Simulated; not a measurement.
# How long does r²SCAN take for Ge5Si6C?

The system is a crystal of composition Ge5Si6C. A relaxation of cell and atoms at the r²SCAN level (12 atoms, 6×6×6 k mesh) finished in 2.8 min, on 2 threads of an Intel Xeon 6975P-C (Granite Rapids).

Starting cell: 12 atoms, space group P31m, edges of 6.219, 6.523 and 6.523 Å, angles of 120°, 90° and 90°, 19.10 Å³ per atom. Relaxation of cell and atoms, run with an electronic-structure code. Settings: plane waves to 500 eV with PAW; a 6×6×6 k mesh; no spin polarisation. r²SCAN took 2.8 min on 2 threads of an Intel Xeon 6975P-C (Granite Rapids). Result: relaxed volume 18.97 Å³/atom, gap 0.39 eV.

Starting cell: 12 atoms, space group P31m, edges of 6.211, 6.518 and 6.518 Å, angles of 120°, 90° and 90°, 19.04 Å³ per atom. Relaxation of cell and atoms, run with an electronic-structure code. Settings: plane waves to 420 eV with PAW; a 6×6×6 k mesh; no spin polarisation. PBEsol took 3.7 min on 2 threads of an Arm Neoverse V1. Result: relaxed volume 18.88 Å³/atom, gap 0.11 eV.

The r²SCAN run was launched with `dft run input.yaml --threads 2 --pin off --max-ram 5120MiB --backend cpu --events-out ev --progress --plain --runs-dir out`.

Each time is the wall time of a single run on a shared host, where other jobs can slow it. The times of the program are those of a development build of December 2026. Gaps are read on the k mesh, which can miss the band edges. Results belong to these settings; their convergence is not shown here.
